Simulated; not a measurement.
# C5H7FO2 at 3 levels of theory: results, times and hardware

C5H7FO2 (SMILES OC1=CCC1OCF) has 15 atoms, and is taken here as neutral and with spin multiplicity 1. A run at the CCSD(T)/def2-SVP level (147 basis functions) took 32 s, on 2 threads of an Intel Xeon 6975P-C (Granite Rapids). Every run below took under a minute.

Neighbour distances include: C–F 1.38 Å, C–O 1.34 to 1.42 Å, C–C 1.35 to 1.55 Å, O–H 0.97 Å. Single points, run with an electronic-structure code. Hardware for each run: 2 threads of an Intel Xeon 6975P-C (Granite Rapids).
- MP2 (def2-TZVPP, 346 functions; 8 frozen orbitals): 15 s; energy −444.22141 hartree, correlation energy −1.53278 hartree
- CCSD(T) (def2-SVP, 147 functions; 8 frozen orbitals): 32 s; energy −443.47594 hartree, correlation energy −1.31036 hartree

No cost ratio is given, since the runs differ in settings.

Another geometry was used too. Neighbour distances include: C–F 1.38 Å, C–O 1.35 to 1.42 Å, C–C 1.33 to 1.55 Å, O–H 0.97 Å. Single point, run with an electronic-structure code. Settings: def2-SVP (147 functions); no search from other starts. r²SCAN-D4 took 2.1 s on 2 threads of an Intel Xeon 6975P-C (Granite Rapids). Result: energy −444.39767 hartree, HOMO–LUMO gap 5.70 eV.

The CCSD(T)/def2-SVP run was launched with `dft run input.yaml --threads 2 --pin off --max-ram 5220MiB --events-out events.jsonl --progress --plain --runs-dir runs`.

Times are wall-clock times, each measured once on a shared host, where other jobs can slow it. The program was a development build of December 2026, and later builds may differ in speed. Unless noted, its times include a search for a lower state from other starts. The results hold for the settings shown, and need not be converged.
